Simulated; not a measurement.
# GeSiH4OCl: results and run times by method

GeSiH4OCl (SMILES O[SiH](Cl)[GeH2]) has 8 atoms, and is taken here as neutral and with spin multiplicity 2. A run at the CCSD(T)/def2-SVP level (102 basis functions) took 14 s, on 2 threads of an Intel Xeon 6975P-C (Granite Rapids). Every run below took under a minute.

Neighbour distances include: Ge–Si 2.40 Å, Si–Cl 2.11 Å, Si–O 1.68 Å, Ge–H 1.56 Å. Single points, computed with an electronic-structure code. Settings: unrestricted. Each one ran with 2 threads of an Intel Xeon 6975P-C (Granite Rapids).

| Method | Basis | Energy (hartree) | Correlation energy (hartree) | Dipole (D) | Wall time | Notes |
| --- | --- | --- | --- | --- | --- | --- |
| PBE0 | def2-TZVPD (219 functions) | −2903.83008 | – | 1.42 | 7.8 s | also forces |
| MP2 | def2-TZVPP (219 functions) | −2901.91283 | −0.78656 | – | 4.8 s | 20 frozen orbitals |
| CCSD(T) | def2-SVP (102 functions) | −2901.17643 | −0.68003 | – | 14 s | 20 frozen orbitals |

No ratio to PBE0/def2-TZVPD is drawn for MP2/def2-TZVPP or CCSD(T)/def2-SVP, since the runs differ in settings.

Another geometry was used too. Neighbour distances include: Ge–Si 2.38 Å, Si–Cl 2.03 Å, Si–O 1.62 Å, Ge–H 1.55 Å. Single point, computed with an electronic-structure code. Settings: def2-SVP (102 functions); unrestricted; no search from other starts. r²SCAN-D4 took 2.2 s on 2 threads of an Intel Xeon 6975P-C (Granite Rapids). Result: energy −2903.71922 hartree.

The CCSD(T)/def2-SVP run was launched with `dft run input.yaml --threads 2 --pin off --max-ram 4350MiB --events-out events.jsonl --progress --plain --runs-dir runs`.

Times are wall-clock times, each measured once on a host shared with other jobs, which makes it rough. The times of the program are those of a development build of December 2026. Unless noted, its times include a search for a lower state from other starts. Results belong to these settings; their convergence is not shown here.
